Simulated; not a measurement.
W17Se36: results and run times by method

The system is a supercell of composition W17Se36 with a charge of −1 per cell. A run at the HSE06 level (53 atoms, 1×1×1 shifted k mesh) took 2.6 min, on one NVIDIA H100 GPU and 2 threads of an AMD EPYC 7R13 (Zen 3), building on an earlier run. Every run below took under five minutes.

Cell: 53 atoms, edges of 9.750, 9.750 and 12.826 Å, angles of 90°, 90° and 120°, 19.92 Å³ per atom. Single points with forces, run with an electronic-structure code. Settings: a 1×1×1 shifted k mesh; spin-polarised; total moment held. Each run used one NVIDIA H100 GPU and 2 threads of an AMD EPYC 7R13 (Zen 3).

Method  Basis                         Gap (eV)  Largest force (eV/Å)  Net moment (μB)  Wall time  Notes
PBE     PAW (an earlier set), 550 eV  0.23      0.020                 1.00             7.5 s
r²SCAN  PAW (an earlier set), 500 eV  0.38      0.416                 1.00             8.2 s
HSE06   PAW (an earlier set), 420 eV  –         0.617                 –                2.6 min    started from an earlier run; also populations, field gradients and analysis of states

No ratio to PBE is drawn for r²SCAN or HSE06, since the runs differ in settings. At one k point in this cell, the results of HSE06 may be off.

Each time is the wall time of a single run on a host shared with other jobs, which makes it rough. Other jobs may have used the GPU too. The times of the program are those of a development build of December 2026. With spin, its times can include a search for a lower state. Gaps lie between the cell's highest filled and lowest empty level on the k mesh. The 1×1×1 mesh is coarse, and a denser one would cost more. The results hold for the settings shown, and need not be converged.
